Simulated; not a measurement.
# Ga33As32 at 2 levels of theory: results, times and hardware

The system is a supercell of composition Ga33As32 with a charge of +3 per cell. A run at the HSE06 level (65 atoms, 1×1×1 shifted k mesh) needed 41 s, on one NVIDIA GB200 GPU and 8 threads of an Arm Neoverse V2.

Cell: 65 atoms, edges of 11.320 Å, angles of 90°, 22.32 Å³ per atom. Single point with forces, populations and analysis of states, computed with an electronic-structure code. Settings: plane waves to 420 eV with PAW; a 1×1×1 shifted k mesh; no spin polarisation; symmetry off. HSE06 took 41 s on one NVIDIA GB200 GPU and 8 threads of an Arm Neoverse V2. Result: largest force 0.184 eV/Å.

At one k point in this cell, the results of HSE06 may be off.

Starting cell: 65 atoms, edges of 11.320 Å, angles of 90°, 22.32 Å³ per atom. Its atoms' positions may differ from those above. Relaxation of the atoms, computed with an electronic-structure code. Further output: populations. Settings: plane waves to 420 eV with PAW; a 1×1×1 shifted k mesh; no spin polarisation; symmetry off. PBEsol took 19 s on one NVIDIA H100 GPU and 4 threads of an AMD EPYC 7R13 (Zen 3). Result: gap 0.12 eV.

The HSE06 run was launched with `dft run in.yaml --threads 8 --pin off --max-ram 118750MiB --runs-dir r --events-out ev --progress --plain --backend cuda --devices 0, --max-vram 170GiB`.

Each time is the wall time of a single run on a host shared with other jobs, which makes it rough. Other jobs may have used the GPU too. The program was a development build of December 2026, and later builds may differ in speed. Gaps lie between the cell's highest filled and lowest empty level on the k mesh. The results hold for the settings shown, and need not be converged.
